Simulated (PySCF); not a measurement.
How long does PBE0 take for C2H5FGeSi?

C2H5FGeSi (SMILES [F][GeH2][C]#C[SiH3]) has 10 atoms, and is taken here as neutral and with spin multiplicity 1. An NMR calculation at the PBE0/pcSseg-2 level (284 basis functions) needed 33 s in PySCF, on 1 thread of an Arm Neoverse V2.

Neighbour distances include: Ge–F 1.74 Å, Ge–C 1.90 Å, Si–C 1.84 Å, C–C 1.22 Å. NMR calculations, run with PySCF 2.14.0 (with in-house routines). Settings: pcSseg-2 (284 functions); density fitting. Each run used 1 thread of an Arm Neoverse V2.

Method    Mean C shielding (ppm)  Mean H shielding (ppm)  HOMO–LUMO gap (eV)  Wall time
PBE0      65.6                    26.52                   7.11                33 s
WP04      60.3                    27.43                   6.29                34 s
mPW1PW91  65.2                    26.58                   7.13                33 s

Times are wall-clock times, each measured once on a shared host, where other jobs can slow it. Results belong to these settings; their convergence is not shown here.
